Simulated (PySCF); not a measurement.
# The cost of calculations on CH13NOSi4

CH13NOSi4 (SMILES C[SiH](O[SiH3])N([SiH3])[SiH3]) has 20 atoms, and is taken here as neutral and with spin multiplicity 1. An NMR calculation at the PBE0/pcSseg-1 level (212 basis functions) took 78 s in PySCF, on 1 thread of an Intel Xeon at 2.7 GHz. Every run below took under five minutes.

Neighbour distances include: Si–O 1.66 Å, Si–N 1.75 to 1.76 Å, Si–C 1.86 Å, Si–H 1.49 to 1.50 Å. NMR calculations, run with PySCF 2.14.0 (with in-house routines). Settings: pcSseg-1 (212 functions); density fitting. Each run used 1 thread of an Intel Xeon at 2.7 GHz.

| Method | Mean C shielding (ppm) | Mean H shielding (ppm) | HOMO–LUMO gap (eV) | Wall time | Notes |
| --- | --- | --- | --- | --- | --- |
| PBE0 | 182.9 | 27.50 | 7.53 | 78 s | also field gradients and fields on a grid |
| mPW1PW91 | 182.0 | 27.59 | 7.61 | 79 s |  |

No ratio is drawn from the two times, since the runs differ in settings.

Each time is the wall time of a single run on a shared host, where other jobs can slow it. Results belong to these settings; their convergence is not shown here.
